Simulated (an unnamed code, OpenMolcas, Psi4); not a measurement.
# Timings for AlSiH4Cl: PBE, CCSD(T) and more

AlSiH4Cl has 7 atoms, and is taken here with a charge of +1 and with spin multiplicity 2. A run at the CCSD(T)/aug-cc-pVDZ level (117 basis functions) needed 64 s in the unnamed code, on 1 thread of an Intel Xeon 6975P-C (Granite Rapids).

Neighbour distances: Al–Cl 2.10 Å, Al–Si 2.45 Å, Si–H 1.49 Å, Al–H 1.58 Å. Single points, computed with the unnamed code. Settings: aug-cc-pVDZ (117 functions); unrestricted. Each run used 1 thread of an Intel Xeon 6975P-C (Granite Rapids).

| Method | Energy (hartree) | Correlation energy (hartree) | Wall time | Notes |
| --- | --- | --- | --- | --- |
| BLYP | −994.21440 | – | 14 s |  |
| PBE | −993.74118 | – | 13 s |  |
| r²SCAN | −994.13694 | – | 26 s |  |
| HF | −992.40101 | – | 13 s |  |
| B3LYP | −994.28097 | – | 16 s |  |
| PBE0 | −993.82988 | – | 15 s |  |
| ωB97M-V | −994.14017 | – | 90 s |  |
| B2PLYP | −993.82450 | – | 18 s | 15 frozen orbitals |
| MP2 | −992.69924 | −0.29823 | 14 s | 15 frozen orbitals |
| RPA@PBE | −992.94789 | −0.58984 | 20 s | 15 frozen orbitals |
| CCSD(T) | −992.76094 | −0.35993 | 64 s | 15 frozen orbitals |

No ratio to PBE is drawn for the higher levels, because of different settings or searches for a lower state. MP2 gives 83 % of the correlation energy of CCSD(T).

The geometry is the same as above. Single points, run with OpenMolcas 26.06. Settings: aug-cc-pVDZ (117 functions); unrestricted. Hardware for each run: 1 thread of an Intel Xeon Platinum 8259CL (Cascade Lake).

| Method | Energy (hartree) |
| --- | --- |
| PBE | −993.74118 |
| r²SCAN | −994.13695 |
| HF | −992.40101 |
| PBE0 | −993.82987 |

The geometry is the same as above. Single points, run with Psi4 1.11. Settings: aug-cc-pVDZ (117 functions); unrestricted.

| Method | Energy (hartree) | Correlation energy (hartree) | Notes |
| --- | --- | --- | --- |
| PBE | −993.74118 | – | also forces |
| DSD-PBEP86 | −993.30514 | – | 15 frozen orbitals |
| MP3 | −992.74112 | −0.34012 | 15 frozen orbitals |

The CCSD(T) run was launched with `dft run job.yaml --threads 1 --pin off --max-ram 3480MiB --events-out events.jsonl --progress --plain --runs-dir runs`.

Each time is the wall time of a single run on a host shared with other jobs, which makes it rough. The times of the unnamed code are those of a development build of December 2026. Unless noted, its times include a search for a lower state from other starts. The results hold for the settings shown, and need not be converged.
